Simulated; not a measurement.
Timings for CH2W: PBE, CCSDT(Q) and more

CH2W has 4 atoms, and is taken here with a charge of +1 and with spin multiplicity 6, which need not be its ground state. A run at the CCSDT(Q)/def2-SVP level (56 basis functions) finished in 91 s, on 1 thread of an Intel Xeon at 2.6 GHz. Every run below took under five minutes.

Neighbour distances: W–C 2.01 Å, C–H 1.09 Å. Single points, computed with an electronic-structure code. Settings: def2-SVP (56 functions); core potential. Each one ran with 1 thread of an Intel Xeon at 2.6 GHz.

Method            Energy (hartree)  Correlation energy (hartree)  Wall time  Notes
PBE               −105.88804        –                             13 s       unrestricted
r²SCAN            −105.92811        –                             16 s       unrestricted; also forces
HF                −105.05560        –                             1.5 s      unrestricted
B3LYP             −105.92965        –                             3.0 s      unrestricted
r²SCAN0           −105.87257        –                             4.4 s      unrestricted
r²SCANh           −105.90566        –                             3.5 s      unrestricted
B2PLYP            −105.65479        –                             4.1 s      5 frozen orbitals; unrestricted
RPA@PBE           −105.39627        −0.36329                      16 s       5 frozen orbitals; unrestricted
SC-NEVPT2(11,11)  −105.23094        –                             30 s       frozen core; restricted open-shell
CCSD(T)           −105.27269        −0.21709                      17 s       5 frozen orbitals; unrestricted; also forces
CCSDT(Q)          −105.27397        −0.21836                      91 s       5 frozen orbitals; unrestricted

No ratio to PBE is drawn for the higher levels, because of different settings or searches for a lower state. CCSDT(Q) lies 1.28 millihartree below CCSD(T).

Another geometry was used too. Neighbour distances: W–C 2.01 Å, C–H 1.03 to 1.13 Å. The geometry need not be a minimum. Single points, computed with an electronic-structure code. Settings: def2-SVP (56 functions); core potential. Each run used 1 thread of an Intel Xeon at 2.6 GHz.

Method  Energy (hartree)  Correlation energy (hartree)  Wall time  Notes
PBE     −105.88103        –                             2.8 s      unrestricted
MP2     −105.23162        −0.18861                      5.5 s      5 frozen orbitals; restricted open-shell; also forces

No ratio is drawn from the two times, since the runs differ in settings.

The CCSDT(Q) run was launched with:
    dft run in.yaml --threads 1 --pin off --events-out ev --progress --plain --max-ram 2393MiB

Times are wall-clock times, each measured once on a host shared with other jobs, which makes it rough. The times of the program are those of a development build of December 2026. Unless noted, its times include a search for a lower state from other starts. Results belong to these settings; their convergence is not shown here.
